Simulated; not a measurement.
# How long does r²SCAN take for CBF3O?

CBF3O has 6 atoms, and is taken here as neutral and with spin multiplicity 1. A geometry optimisation at the r²SCAN-D4/def2-SVP level (84 basis functions) took 12 s, on 4 threads of an Arm Neoverse V2.

Neighbour distances at the start: B–F 1.32 to 1.34 Å, C–O 1.12 Å, B–C 1.93 Å. Geometry optimisation, run with an electronic-structure code. Settings: def2-SVP (84 functions); no search from other starts. r²SCAN-D4 took 12 s on 4 threads of an Arm Neoverse V2. Result: energy −437.33659 hartree, HOMO–LUMO gap 7.79 eV, dipole 0.96 D.

Neighbour distances at the start: B–F 1.32 to 1.34 Å, C–O 1.12 Å, B–C 1.93 Å. Geometry optimisation, run with an electronic-structure code. Settings: def2-SVP (84 functions). PBE-D4 took 13 s on 2 threads of an Intel Xeon Platinum 8488C (Sapphire Rapids). Result: energy −437.09729 hartree, dipole 1.17 D.

The r²SCAN-D4 run was launched with `dft run in.yaml --threads 4 --pin off --events-out ev --progress --plain --max-ram 3916MiB`.

Times are wall-clock times, each measured once on a shared host, where other jobs can slow it. The program was a development build of December 2026, and later builds may differ in speed. Unless noted, its times include a search for a lower state from other starts. Results belong to these settings; their convergence is not shown here.
